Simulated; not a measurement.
# Timings for ZnAl14O24: PBE, HSE06 and more

The system is a supercell of composition ZnAl14O24 with a charge of −4 per cell. A run at the HSE06 level (39 atoms, 1×1×1 shifted k mesh) needed 17 s, on 8 threads of an Intel Xeon 6975P-C (Granite Rapids). Every run below took under a minute.

Cell: 39 atoms, edges of 5.181, 10.361 and 10.361 Å, angles of 55.3°, 8.98 Å³ per atom. Single points with forces, run with an electronic-structure code. Settings: no spin polarisation. Hardware for each run: 8 threads of an Intel Xeon 6975P-C (Granite Rapids).

| Method | Basis | k mesh | Gap (eV) | Largest force (eV/Å) | Wall time |
| --- | --- | --- | --- | --- | --- |
| LDA | PAW (an earlier set), 420 eV | 1×1×1 shifted | 5.28 | 0.434 | 1.9 s |
| PBE | PAW (an earlier set), 420 eV | 2×2×2 shifted | 5.33 | 0.017 | 4.4 s |
| r²SCAN | PAW (an earlier set), 500 eV | 1×1×1 shifted | 6.12 | 0.321 | 2.3 s |
| HSE06 | PAW (an earlier set), 420 eV | 1×1×1 shifted | 7.37 | 0.442 | 17 s |

With matching settings and hardware, HSE06 took about 9.3 times as long as LDA. No ratio to LDA is drawn for r²SCAN, since the runs differ in settings. From LDA to HSE06 the gap goes from 5.28 to 7.37 eV.

The HSE06 run was launched with `dft run input.yaml --threads 8 --pin off --max-ram 18841MiB --backend cpu --events-out ev --progress --plain --runs-dir out`.

Each time is the wall time of a single run on a shared host, where other jobs can slow it. The program was a development build of December 2026, and later builds may differ in speed. Gaps lie between the cell's highest filled and lowest empty level on the k mesh. The 1×1×1 and 2×2×2 meshes are coarse, and a denser one would cost more. The results hold for the settings shown, and need not be converged.
